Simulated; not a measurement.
# The cost of calculations on Pd4H3

Pd4H3 has 7 atoms, and is taken here as neutral and with spin multiplicity 2. A run at the RPA@PBE/def2-TZVP level (178 basis functions) took 13 s, on 4 threads of an Intel Xeon Platinum 8259CL (Cascade Lake), building on an earlier run. Every run below took under five minutes.

Neighbour distances: Pd–Pd 2.57 to 2.90 Å, Pd–H 1.52 to 1.87 Å. Single points, run with an electronic-structure code. Settings: unrestricted; no search from other starts. Hardware for each run: 4 threads of an Intel Xeon Platinum 8259CL (Cascade Lake).

| Method | Basis | Energy (hartree) | Correlation energy (hartree) | Dipole (D) | Wall time | Notes |
| --- | --- | --- | --- | --- | --- | --- |
| LDA | def2-TZVP (178 functions) | −512.60062 | – | – | 2.9 s | core potential; started from an earlier run |
| PBE-D4 | def2-TZVP (178 functions) | −513.57158 | – | 2.03 | 6.5 s | core potential; started from an earlier run; also forces |
| r²SCAN-D4 | def2-TZVP (178 functions) | −513.65117 | – | – | 11 s | core potential; started from an earlier run |
| HF | STO-3G (111 functions) | −19559.14667 | – | – | 61 s |  |
| B3LYP-D4 | def2-TZVP (178 functions) | −513.65133 | – | – | 9.5 s | core potential; started from an earlier run |
| BHLYP-D4 | def2-TZVP (178 functions) | −512.95769 | – | – | 25 s | core potential; started from an earlier run |
| PBE0-D4 | def2-TZVP (178 functions) | −513.40576 | – | – | 11 s | core potential; started from an earlier run |
| MP2 | def2-TZVP (178 functions) | −511.83190 | −2.00772 | – | 12 s | no frozen orbitals; core potential; started from an earlier run |
| RPA@PBE | def2-TZVP (178 functions) | −512.45784 | −2.80451 | – | 13 s | no frozen orbitals; core potential; started from an earlier run |

No ratio to PBE-D4/def2-TZVP is drawn for the higher levels, since the runs differ in settings. ⟨S²⟩ of the unrestricted determinant reaches 4.83, against 0.75 for a pure spin state.

The RPA@PBE/def2-TZVP run was launched with `dft run in.yaml --threads 4 --pin off --events-out ev --progress --plain --max-ram 8704MiB`.

Each time is the wall time of a single run on a shared host, where other jobs can slow it. The program was a development build of December 2026, and later builds may differ in speed. The results hold for the settings shown, and need not be converged.
